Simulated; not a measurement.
# CHSi3 at 2 levels of theory: results, times and hardware

CHSi3 (SMILES [Si]#[Si]C#[SiH]) has 5 atoms, and is taken here as neutral and with spin multiplicity 2. A run at the r²SCAN-D4/def2-SVP level (73 basis functions) took 5.4 s, on 1 thread of an Arm Neoverse V1. Every run below took under ten seconds.

Neighbour distances: Si–Si 2.17 Å, Si–C 1.76 Å, Si–H 1.48 Å. Single points, computed with an electronic-structure code. Settings: unrestricted. Each run used 1 thread of an Arm Neoverse V1.

| Method | Basis | Energy (hartree) | Wall time | Notes |
| --- | --- | --- | --- | --- |
| r²SCAN-D4 | def2-SVP (73 functions) | −906.57135 | 5.4 s | no search from other starts |
| HF | STO-3G (33 functions) | −894.50866 | 2.5 s |  |

No ratio is drawn from the two times, since the runs differ in settings. ⟨S²⟩ of the unrestricted determinant reaches 2.79, against 0.75 for a pure spin state.

The r²SCAN-D4/def2-SVP run was launched with `dft run input.yaml --threads 1 --pin off --max-ram 2610MiB --events-out events.jsonl --progress --plain --runs-dir runs`.

Each time is the wall time of a single run on a shared host, where other jobs can slow it. The times of the program are those of a development build of December 2026. Unless noted, its times include a search for a lower state from other starts. The results hold for the settings shown, and need not be converged.
